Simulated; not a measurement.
What MP2 and CCSD(T) cost for CH4B2Br

CH4B2Br has 8 atoms, and is taken here with a charge of −1 and with spin multiplicity 1. A run at the CCSD(T)/def2-SVPD level (133 basis functions) finished in 62 s, on 2 threads of an AMD EPYC (Zen 3). Every run below took under five minutes.

Neighbour distances include: B–Br 2.23 Å, B–C 1.41 to 1.52 Å, B–B 1.81 Å, C–H 1.08 Å. Single points, computed with an electronic-structure code. Each run used 2 threads of an AMD EPYC (Zen 3).

Method   Basis                        Energy (hartree)  Correlation energy (hartree)  Wall time  Notes
MP2      def2-TZVPPD (236 functions)  −2662.70904       −0.68562                      23 s       12 frozen orbitals
CCSD(T)  def2-SVPD (133 functions)    −2662.26243       −0.64241                      62 s       12 frozen orbitals

No ratio is drawn from the two times, since the runs differ in settings.

The CCSD(T)/def2-SVPD run was launched with:
    dft run input.yaml --threads 2 --pin off --max-ram 4350MiB --events-out events.jsonl --progress --plain --runs-dir runs

Times are wall-clock times, each measured once on a shared host, where other jobs can slow it. The times of the program are those of a development build of December 2026. Unless noted, its times include a search for a lower state from other starts. Results belong to these settings; their convergence is not shown here.
